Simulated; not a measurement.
# What PBEsol and r²SCAN cost for Rb2PdBr6

The system is a crystal of composition Rb2PdBr6. A relaxation of cell and atoms at the r²SCAN+rVV10 level (9 atoms, 6×6×6 k mesh) finished in 2.0 min, on 4 threads of an Arm Neoverse V2.

Starting cell: 9 atoms, space group P-62m, edges of 9.528, 9.528 and 3.706 Å, angles of 90°, 90° and 120°, 32.38 Å³ per atom. Relaxation of cell and atoms, computed with an electronic-structure code. Settings: plane waves to 500 eV with PAW; a 6×6×6 k mesh; no spin polarisation. r²SCAN+rVV10 took 2.0 min on 4 threads of an Arm Neoverse V2. Result: relaxed volume 31.60 Å³/atom, gap 0.38 eV.

Starting cell: 9 atoms, space group P-62m, edges of 8.476, 8.476 and 4.627 Å, angles of 90°, 90° and 120°, 31.98 Å³ per atom. Relaxation of cell and atoms, run with an electronic-structure code. Settings: plane waves to 420 eV with PAW; a 6×6×4 k mesh; no spin polarisation. PBEsol took 86 s on 4 threads of an Arm Neoverse V2. Result: relaxed volume 32.38 Å³/atom, gap 0.40 eV.

The r²SCAN+rVV10 run was launched with `dft run input.yaml --threads 4 --pin off --max-ram 4608MiB --backend cpu --events-out ev --progress --plain --runs-dir out`.

Times are wall-clock times, each measured once on a host shared with other jobs, which makes it rough. The program was a development build of December 2026, and later builds may differ in speed. Gaps are read on the k mesh, which can miss the band edges. The results hold for the settings shown, and need not be converged.
